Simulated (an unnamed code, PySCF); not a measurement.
# Timings for GeSiH6: PBE, CCSD(T) and more

GeSiH6 has 8 atoms, and is taken here as neutral and with spin multiplicity 1. A run at the CCSD(T)/def2-TZVPP level (174 basis functions) needed 35 s in the unnamed code, on 2 threads of an Arm Neoverse V2.

Neighbour distances: Ge–Si 2.81 Å, Ge–H 1.59 to 1.76 Å, Si–H 1.47 to 1.61 Å. Single points, run with the unnamed code. Each run used 2 threads of an Arm Neoverse V2.

| Method | Basis | Energy (hartree) | Correlation energy (hartree) | HOMO–LUMO gap (eV) | Wall time | Notes |
| --- | --- | --- | --- | --- | --- | --- |
| LDA | def2-TZVPP (174 functions) | −2365.66111 | – | – | 1.0 s |  |
| PBE-D4 | def2-TZVPP (174 functions) | −2369.57076 | – | – | 1.8 s |  |
| B97M-V | def2-TZVPP (174 functions) | −2369.58132 | – | – | 7.5 s |  |
| r²SCAN-D4 | def2-TZVPP (174 functions) | −2370.00424 | – | – | 3.6 s |  |
| HF | STO-3G (33 functions) | −2340.71499 | – | – | 0.10 s |  |
| B3LYP-D4 | def2-TZVPP (174 functions) | −2370.13208 | – | – | 2.5 s |  |
| PBE0-D4 | def2-TZVPP (174 functions) | −2369.65592 | – | 5.43 | 2.2 s |  |
| ωB97M-V | def2-TZVPP (174 functions) | −2369.88133 | – | – | 8.5 s |  |
| B2PLYP | def2-TZVPP (174 functions) | −2369.54275 | – | – | 4.1 s | 14 frozen orbitals |
| MP2 | def2-QZVPP (339 functions) | −2368.46044 | −0.68240 | – | 15 s | 14 frozen orbitals |
| RPA@PBE | def2-TZVPP (174 functions) | −2368.41915 | −0.74177 | – | 3.4 s | 14 frozen orbitals |
| CCSD(T) | def2-TZVPP (174 functions) | −2368.18875 | −0.46242 | – | 35 s | 14 frozen orbitals |

With matching settings and hardware, B2PLYP/def2-TZVPP took about 2.3 times as long as PBE-D4/def2-TZVPP, RPA@PBE/def2-TZVPP about 1.9 times and CCSD(T)/def2-TZVPP about 20 times. No ratio to PBE-D4/def2-TZVPP is drawn for MP2/def2-QZVPP, since the runs differ in settings.

Another geometry was used too. Neighbour distances: Ge–H 1.59 Å, Si–H 1.48 to 1.49 Å. No bond of normal length joins GeH2 and SiH4, which come within 4.52 Å. The geometry comes from a search for a transition state. Single points, run with PySCF 2.14.0. Settings: def2-TZVPP (174 functions); density fitting. Each run used 2 threads of an Intel Xeon 6975P-C (Granite Rapids).

| Method | Energy (hartree) | HOMO–LUMO gap (eV) | Dipole (D) | Notes |
| --- | --- | --- | --- | --- |
| PBE-D4 | −2369.54710 | 1.93 | 0.23 |  |
| r²SCAN-D4 | −2369.98156 | 2.35 | 0.17 |  |
| B3LYP-D4 | −2370.11878 | 3.45 | 0.31 |  |
| PBE-QIDH | −2369.16567 | – | – | 19 frozen orbitals |

The CCSD(T)/def2-TZVPP run was launched with `dft run in.yaml --threads 2 --pin off --events-out ev --progress --plain --max-ram 4352MiB`.

Times are wall-clock times, each measured once on a shared host, where other jobs can slow it. The unnamed code was a development build of December 2026, and later builds may differ in speed. Unless noted, its times include a search for a lower state from other starts. Results belong to these settings; their convergence is not shown here.
